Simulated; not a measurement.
# Timings for CH4ClNSi: PBE, CCSD(T) and more

CH4ClNSi (SMILES C#N.[SiH3]Cl) has 8 atoms, and is taken here as neutral and with spin multiplicity 1. A run at the CCSD(T)/def2-TZVPPD level (241 basis functions) took 70 s, on 4 threads of an Arm Neoverse V2. Every run below took under five minutes.

Neighbour distances: Si–Cl 2.07 Å, C–N 1.15 Å, Si–H 1.48 Å, C–H 1.07 Å. No bond of normal length joins CHN and SiH3Cl, which come within 2.64 Å. Single points, run with an electronic-structure code. Hardware for each run: 4 threads of an Arm Neoverse V2.

| Method | Basis | Energy (hartree) | Correlation energy (hartree) | HOMO–LUMO gap (eV) | Wall time | Notes |
| --- | --- | --- | --- | --- | --- | --- |
| BLYP-D4 | def2-TZVPPD (241 functions) | −845.00018 | – | – | 1.9 s |  |
| PBE-D4 | def2-TZVPPD (241 functions) | −844.56448 | – | – | 1.7 s |  |
| B97M-V | def2-TZVPPD (241 functions) | −844.81808 | – | – | 6.5 s |  |
| r²SCAN-D4 | def2-TZVPPD (241 functions) | −844.90644 | – | – | 3.2 s |  |
| HF | STO-3G (32 functions) | −833.65051 | – | – | 0.10 s |  |
| HSE06-D4 | def2-TZVPPD (241 functions) | −844.61271 | – | – | 2.4 s |  |
| PBE0-D4 | def2-TZVPPD (241 functions) | −844.63256 | – | 8.79 | 2.4 s |  |
| ωB97M-V | def2-TZVPPD (241 functions) | −844.93987 | – | – | 7.0 s |  |
| B2PLYP | def2-TZVPPD (241 functions) | −844.70112 | – | – | 4.3 s | 12 frozen orbitals |
| MP2 | def2-QZVPPD (413 functions) | −843.90622 | −0.71844 | – | 12 s | 12 frozen orbitals |
| CCSD(T) | def2-TZVPPD (241 functions) | −843.90441 | −0.74188 | – | 70 s | 12 frozen orbitals |

At the same numerical settings on the same kind of machine, ωB97M-V/def2-TZVPPD took about 4.1 times as long as PBE-D4/def2-TZVPPD, B2PLYP/def2-TZVPPD about 2.5 times and CCSD(T)/def2-TZVPPD about 41 times. No ratio to PBE-D4/def2-TZVPPD is drawn for MP2/def2-QZVPPD, since the runs differ in settings.

The CCSD(T)/def2-TZVPPD run was launched with `dft run in.yaml --threads 4 --pin off --events-out ev --progress --plain --max-ram 9574MiB`.

Times are wall-clock times, each measured once on a shared host, where other jobs can slow it. The times of the program are those of a development build of December 2026. Unless noted, its times include a search for a lower state from other starts. Results belong to these settings; their convergence is not shown here.
